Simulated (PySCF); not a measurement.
# Timings for C4H7NO: KT2, PBE0 and more

C4H7NO (SMILES C=C(C)NC=O) has 13 atoms, and is taken here as neutral and with spin multiplicity 1. An NMR calculation at the PBE0/def2-SVPD level (179 basis functions) finished in 13 s in PySCF, on 1 thread of an Intel Xeon 6975P-C (Granite Rapids).

Neighbour distances include: C–O 1.20 Å, C–N 1.36 to 1.40 Å, C–C 1.33 to 1.49 Å, N–H 1.01 Å. NMR calculations, run with PySCF 2.14.0 (with in-house routines). Settings: density fitting.

| Method | Basis | Mean C shielding (ppm) | Mean H shielding (ppm) | HOMO–LUMO gap (eV) | Wall time | Hardware | Notes |
| --- | --- | --- | --- | --- | --- | --- | --- |
| KT2 | pcSseg-1 (137 functions) | 85.6 | 27.45 | 4.44 | 30 s | 1 thread, Intel Xeon at 2.7 GHz | also fields on a grid |
| PBE0 | def2-SVPD (179 functions) | 93.3 | 27.48 | 6.37 | 13 s | 1 thread, Intel Xeon 6975P-C (Granite Rapids) | also field gradients |
| ωB97X-D | 6-311+G(2d,p) (204 functions) | 81.9 | 27.77 | 9.79 | 47 s | 1 thread, Intel Xeon at 2.7 GHz | also field gradients |

No ratio to KT2/pcSseg-1 is drawn for PBE0/def2-SVPD or ωB97X-D/6-311+G(2d,p), since the runs differ in hardware or settings.

Each time is the wall time of a single run on a host shared with other jobs, which makes it rough. Results belong to these settings; their convergence is not shown here.
